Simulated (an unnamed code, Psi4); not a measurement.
# NiCl2: results and run times by method

NiCl2 has 3 atoms, and is taken here with a charge of +1 and with spin multiplicity 2. A run at the CCSD(T)/def2-TZVPP level (148 basis functions) needed 82 s in the unnamed code, on 4 threads of an Arm Neoverse N1, building on an earlier run.

Neighbour distances: Ni–Cl 2.03 Å. Single points, run with the unnamed code. Settings: unrestricted. Each run used 4 threads of an Arm Neoverse N1.

| Method | Basis | Energy (hartree) | Correlation energy (hartree) | Wall time | Notes |
| --- | --- | --- | --- | --- | --- |
| PBE-D4 | def2-TZVP (119 functions) | −2427.85671 | – | 6.5 s | no search from other starts; started from an earlier run |
| r²SCAN-D4 | def2-TZVP (119 functions) | −2428.37990 | – | 45 s | no search from other starts; started from an earlier run |
| PBE0-D4 | def2-TZVP (119 functions) | −2427.89159 | – | 94 s |  |
| CCSD(T) | def2-TZVPP (148 functions) | −2426.66466 | −1.06561 | 82 s | 15 frozen orbitals; no search from other starts; started from an earlier run |

No ratio to PBE-D4/def2-TZVP is drawn for r²SCAN-D4/def2-TZVP, PBE0-D4/def2-TZVP or CCSD(T)/def2-TZVPP, because of different settings or a start from an earlier run. ⟨S²⟩ of the unrestricted determinant reaches 1.74, against 0.75 for a pure spin state. The T1 diagnostic reaches 0.068, so coupled cluster is less dependable here than usual.

Another geometry was used too. Neighbour distances: Ni–Cl 1.93 to 1.94 Å. Single points, computed with Psi4 1.11. Settings: def2-TZVP (119 functions); unrestricted. Hardware for each run: 1 thread of an Intel Xeon 6975P-C (Granite Rapids).

| Method | Energy (hartree) | Correlation energy (hartree) | Notes |
| --- | --- | --- | --- |
| DSD-PBEP86 | −2427.22504 | – | 15 frozen orbitals; density fitting for correlation |
| MP3 | −2426.34930 | −0.90945 | 15 frozen orbitals |

The CCSD(T)/def2-TZVPP run was launched with `dft run in.yaml --threads 4 --pin off --events-out ev --progress --plain --max-ram 3916MiB`.

Each time is the wall time of a single run on a shared host, where other jobs can slow it. The unnamed code was a development build of December 2026, and later builds may differ in speed. Unless noted, its times include a search for a lower state from other starts. The results hold for the settings shown, and need not be converged.
